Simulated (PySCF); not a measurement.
# How long does PBE0 take for C5H16N2Si2?

C5H16N2Si2 has 25 atoms, and is taken here as neutral and with spin multiplicity 1. An NMR calculation at the PBE0/pcSseg-1 level (247 basis functions) took 64 s in PySCF, on 1 thread of an Arm Neoverse V2.

Neighbour distances include: Si–Si 2.55 Å, Si–N 1.75 Å, Si–C 1.87 to 1.88 Å, C–C 1.52 to 1.53 Å. NMR calculations, run with PySCF 2.14.0 (with in-house routines). Settings: pcSseg-1 (247 functions); density fitting. Hardware for each run: 1 thread of an Arm Neoverse V2.

| Method | Mean C shielding (ppm) | Mean H shielding (ppm) | HOMO–LUMO gap (eV) | Wall time | Notes |
| --- | --- | --- | --- | --- | --- |
| KT3 | 163.2 | 29.85 | 5.09 | 71 s |  |
| PBE0 | 167.4 | 29.77 | 7.35 | 64 s | continuum solvent, tetrahydrofuran |

No ratio is drawn from the two times, since the runs differ in settings.

Each time is the wall time of a single run on a shared host, where other jobs can slow it. The results hold for the settings shown, and need not be converged.
